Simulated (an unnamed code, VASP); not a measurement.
# The cost of calculations on BiSb

The system is a crystal of composition BiSb. A relaxation of cell and atoms at the r²SCAN+rVV10 level (8 atoms, 2×6×6 k mesh) took 6.2 min in the unnamed code, on 2 threads of an AMD EPYC 7R13 (Zen 3).

Starting cell: 8 atoms, space group Pnma, edges of 12.749, 4.441 and 4.507 Å, angles of 90°, 31.90 Å³ per atom. Relaxation of cell and atoms, computed with the unnamed code. Further output: fields on a grid. Settings: plane waves to 500 eV with PAW; a 2×6×6 k mesh; no spin polarisation. r²SCAN+rVV10 took 6.2 min on 2 threads of an AMD EPYC 7R13 (Zen 3). Result: relaxed volume 33.25 Å³/atom, gap 0.15 eV.

The cell is the same as at the start above. Single point with forces, stress and fields on a grid, computed with VASP 6.6.1. Settings: plane waves to 500 eV with PAW (Bi_d, Sb); a 2×6×4 k mesh; no spin polarisation; PBEsol. Result: gap 0.34 eV, pressure 0.0 GPa, largest force 0.015 eV/Å.

The r²SCAN+rVV10 run was launched with `dft run input.yaml --threads 2 --pin off --max-ram 20275MiB --backend cpu --events-out ev --progress --plain --runs-dir out`.

Each time is the wall time of a single run on a host shared with other jobs, which makes it rough. The unnamed code was a development build of December 2026, and later builds may differ in speed. Gaps are read on the k mesh, which can miss the band edges. Results belong to these settings; their convergence is not shown here.
